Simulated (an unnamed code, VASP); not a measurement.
How long does r²SCAN take for Cd4P?

The system is a crystal of composition Cd4P. A run at the r²SCAN level (5 atoms, 6×6×8 k mesh) needed 12 min in VASP, with 1 MPI rank on an AMD EPYC (Zen 5).

Starting cell: 5 atoms, space group Cmmm, edges of 5.670, 5.670 and 3.813 Å, angles of 90°, 90° and 92.5°, 24.49 Å³ per atom. Relaxation of cell and atoms, computed with the unnamed code. Settings: plane waves to 420 eV with PAW; a 6×6×8 k mesh; no spin polarisation; PBE. Result: relaxed volume 24.20 Å³/atom, no gap.

Another cell: 5 atoms, space group Cmmm, edges of 5.761, 5.761 and 3.893 Å, angles of 90°, 90° and 110.5°, 24.20 Å³ per atom. Single point with forces and stress, computed with VASP 6.6.1. Settings: plane waves to 550 eV with PAW (Cd, P); a 6×6×8 k mesh; no spin polarisation. r²SCAN took 12 min with 1 MPI rank on an AMD EPYC (Zen 5). Result: no gap, pressure −1.4 GPa, largest force 0.090 eV/Å.

The time of r²SCAN includes a first step with PBE, which took 2.8 min.

Each step of the r²SCAN run was launched with:
    mpirun -np 1 vasp_std > vasp.out

Times are wall-clock times, each measured once on a shared host, where other jobs can slow it. The unnamed code was a development build of December 2026. The results hold for the settings shown, and need not be converged.
